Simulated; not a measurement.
# FeGa47N48 at 2 levels of theory: results, times and hardware

The system is a supercell of composition FeGa47N48 with a charge of −2 per cell. A run at the r²SCAN level (96 atoms, 1×1×1 shifted k mesh) needed 18 s, on one NVIDIA GB300 GPU and 32 threads of an Arm Neoverse V2. Every run below took under a minute.

Cell: 96 atoms, edges of 9.548, 11.025 and 10.371 Å, angles of 90°, 11.37 Å³ per atom. Single point with forces, populations and analysis of states, computed with an electronic-structure code. Settings: plane waves to 500 eV with PAW; a 1×1×1 shifted k mesh; spin-polarised; symmetry off. r²SCAN took 18 s on one NVIDIA GB300 GPU and 32 threads of an Arm Neoverse V2. Result: gap 0.04 eV, largest force 0.297 eV/Å, net moment 3.19 μB.

Starting cell: 96 atoms, edges of 9.548, 11.025 and 10.371 Å, angles of 90°, 11.37 Å³ per atom. Its atoms' positions may differ from those above. Relaxation of the atoms, run with an electronic-structure code. Further output: populations. Settings: plane waves to 420 eV with PAW; a 1×1×1 shifted k mesh; spin-polarised; symmetry off. PBEsol took 12 s on one NVIDIA GB300 GPU and 32 threads of an Arm Neoverse V2. Result: gap 0.01 eV, net moment 3.20 μB.

The r²SCAN run was launched with `dft run in.yaml --threads 32 --pin off --max-ram 171000MiB --runs-dir r --events-out ev --progress --plain --backend cuda --devices 0,`.

Times are wall-clock times, each measured once on a shared host, where other jobs can slow it. Other jobs may have used the GPU too. The times of the program are those of a development build of December 2026. With spin, its times can include a search for a lower state. Gaps lie between the cell's highest filled and lowest empty level on the k mesh. The results hold for the settings shown, and need not be converged.
